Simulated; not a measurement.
# Os2O2: results and run times by method

Os2O2 has 4 atoms, and is taken here as neutral and with spin multiplicity 3, which need not be its ground state. A run at the PBE0-D4/def2-TZVP level (142 basis functions) needed 12 s, on 4 threads of an Arm Neoverse V1. Every run below took under a minute.

Neighbour distances: Os–Os 2.41 Å, Os–O 1.65 to 1.94 Å. Single points, computed with an electronic-structure code. Settings: def2-TZVP (142 functions); unrestricted; no search from other starts; core potential. Each one ran with 4 threads of an Arm Neoverse V1.

| Method | Energy (hartree) | Wall time | Notes |
| --- | --- | --- | --- |
| PBE-D4 | −331.80014 | 3.3 s | started from an earlier run |
| r²SCAN-D4 | −331.85214 | 18 s | started from an earlier run |
| PBE0-D4 | −331.62834 | 12 s |  |

No ratio to PBE-D4 is drawn for r²SCAN-D4 or PBE0-D4, because of different settings or a start from an earlier run. ⟨S²⟩ of the unrestricted determinant reaches 2.95, against 2.00 for a pure spin state.

The PBE0-D4 run was launched with `dft run in.yaml --threads 4 --pin off --events-out ev --progress --plain --max-ram 3916MiB`.

Each time is the wall time of a single run on a host shared with other jobs, which makes it rough. The times of the program are those of a development build of December 2026. Results belong to these settings; their convergence is not shown here.
